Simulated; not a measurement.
How long does full CI take for SeF2?

SeF2 has 3 atoms, and is taken here with a charge of +1 and with spin multiplicity 2. A run at the full CI/STO-3G level (28 basis functions) finished in 0.82 s, on 1 thread of an Arm Neoverse V1.

Neighbour distances: Se–F 1.79 Å. Single points, run with an electronic-structure code. Settings: STO-3G (28 functions); unrestricted. Hardware for each run: 1 thread of an Arm Neoverse V1.

Method    Energy (hartree)  Correlation energy (hartree)  Wall time  Notes
PBE       −2570.73902       –                             2.0 s
revPBE    −2571.08079       –                             2.0 s
r²SCAN    −2571.36948       –                             6.6 s
HF        −2569.28176       –                             0.72 s
HSE06     −2570.94012       –                             2.6 s
PBE0      −2570.94602       –                             2.3 s
ωB97M-V   −2571.42178       –                             28 s
B2PLYP    −2570.79128       –                             3.6 s      11 frozen orbitals
MP2       −2569.34934       −0.06758                      0.44 s     11 frozen orbitals
RPA@PBE   −2569.47223       −0.27208                      2.5 s      11 frozen orbitals
CCSD(T)   −2569.40513       −0.12337                      0.82 s     11 frozen orbitals
CCSDT     −2569.40961       −0.12785                      1.8 s      11 frozen orbitals
CCSDT(Q)  −2569.41044       −0.12867                      2.8 s      11 frozen orbitals
full CI   −2569.41005       –                             0.82 s     11 frozen orbitals

No ratio to PBE is drawn for the higher levels, because of different settings or searches for a lower state. ⟨S²⟩ of the unrestricted determinant reaches 0.95, against 0.75 for a pure spin state. CCSDT(Q) lies 5.31 millihartree below CCSD(T). The T1 diagnostic reaches 0.048, so coupled cluster is less dependable here than usual.

The full CI run was launched with:
    dft run job.yaml --threads 1 --pin off --max-ram 2610MiB --events-out events.jsonl --progress --plain --runs-dir runs

Each time is the wall time of a single run on a host shared with other jobs, which makes it rough. The program was a development build of December 2026, and later builds may differ in speed. Unless noted, its times include a search for a lower state from other starts. Results belong to these settings; their convergence is not shown here.
